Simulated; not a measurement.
# What PBE and r²SCAN cost for Fe3Si

The system is a crystal of composition Fe3Si. A run at the r²SCAN level (4 atoms, 14×14×14 k mesh) finished in 38 s, on 4 threads of an Arm Neoverse V2. Every run below took under a minute.

Cell: 4 atoms, space group Pm-3m, edges of 3.572 Å, angles of 90°, 11.39 Å³ per atom. Single points with forces, stress, bands on a path, DOS, Bader charges, populations and fields on a grid, run with an electronic-structure code. Settings: a 14×14×14 k mesh; spin-polarised. Hardware for each run: 4 threads of an Arm Neoverse V2.
- PBE (plane waves to 420 eV with PAW; started from an earlier run): 15 s; no gap, pressure 0.0 GPa, net moment 6.22 μB
- r²SCAN (plane waves to 500 eV with PAW): 38 s; no gap, pressure 3.7 GPa, net moment 7.44 μB

No cost ratio is given, since the runs differ in settings.

The r²SCAN run was launched with `dft run input.yaml --threads 4 --pin off --max-ram 8192MiB --backend cpu --events-out ev --progress --plain --runs-dir out`.

Times are wall-clock times, each measured once on a shared host, where other jobs can slow it. The times of the program are those of a development build of December 2026. With spin, its times can include a search for a lower state. Some runs may not have reached the lowest state. Results belong to these settings; their convergence is not shown here.
